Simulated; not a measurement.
# Timings for GeSiH7OF: PBE and BHLYP

GeSiH7OF has 11 atoms, and is taken here as neutral and with spin multiplicity 1. A geometry optimisation at the BHLYP-D4/def2-mTZVP level (122 basis functions) took 27 s, on 4 threads of an Arm Neoverse V2. Every run below took under a minute.

Neighbour distances at the start include: Ge–O 1.78 Å, Si–O 1.64 Å, Ge–H 1.52 to 1.54 Å, Si–H 1.47 Å. No bond of normal length joins GeSiH6O and HF, which come within 2.20 Å. Geometry optimisation, computed with an electronic-structure code. Settings: def2-mTZVP (122 functions). BHLYP-D4 took 27 s on 4 threads of an Arm Neoverse V2. Result: energy −2545.80294 hartree, dipole 3.91 D.

Neighbour distances at the start include: Ge–O 1.79 Å, Si–O 1.68 Å, Ge–H 1.54 to 1.56 Å, Si–H 1.50 to 1.51 Å. No bond of normal length joins GeSiH6O and HF, which come within 2.20 Å. Geometry optimisation, computed with an electronic-structure code. Settings: def2-SVP (113 functions). PBE took 20 s on 2 threads of an Arm Neoverse V1. Result: energy −2544.65803 hartree, dipole 2.73 D.

The BHLYP-D4/def2-mTZVP run was launched with `dft run input.yaml --threads 4 --pin off --max-ram 5120MiB --backend cpu --events-out ev --progress --plain --runs-dir out`.

Times are wall-clock times, each measured once on a shared host, where other jobs can slow it. The times of the program are those of a development build of December 2026. Unless noted, its times include a search for a lower state from other starts. The results hold for the settings shown, and need not be converged.
